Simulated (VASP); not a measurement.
# The cost of calculations on PmP

The system is a crystal of composition PmP. A run at the r²SCAN level (2 atoms, 10×10×10 k mesh) took 11 min in VASP, with 1 MPI rank on an AMD EPYC (Zen 5).

Cell: 2 atoms, space group Fm-3m, edges of 4.144 Å, angles of 60°, 25.15 Å³ per atom. Single points with populations, run with VASP 6.6.1. Settings: spin-polarised.

| Method | Basis | k mesh | Gap (eV) | Pressure (GPa) | Net moment (μB) | Wall time | Hardware | Notes |
| --- | --- | --- | --- | --- | --- | --- | --- | --- |
| PBE | PAW (P, Pm), 600 eV | 6×6×6 | none | 0.0 | 4.03 | 59 s | 1 MPI rank, AMD EPYC (Zen 5) | also fields on a grid |
| PBEsol | PAW (P, Pm), 600 eV | 10×10×10 | none | −3.4 | 4.03 | 6.4 min | 1 MPI rank, Intel Xeon Platinum 8481C (Sapphire Rapids) | also fields on a grid |
| r²SCAN | PAW (P, Pm), 800 eV | 10×10×10 | none | 0.6 | 4.00 | 11 min | 1 MPI rank, AMD EPYC (Zen 5) |  |

No ratio to PBE is drawn for r²SCAN, since the runs differ in settings. The time of r²SCAN includes a first step with PBE, which took 2.9 min. A busy host probably lengthened the run of PBEsol.

Each step of the r²SCAN run was launched with `mpirun -np 1 vasp_std > vasp.out`.

Each time is the wall time of a single run on a host shared with other jobs, which makes it rough. Some runs may not have reached the lowest state. Results belong to these settings; their convergence is not shown here.
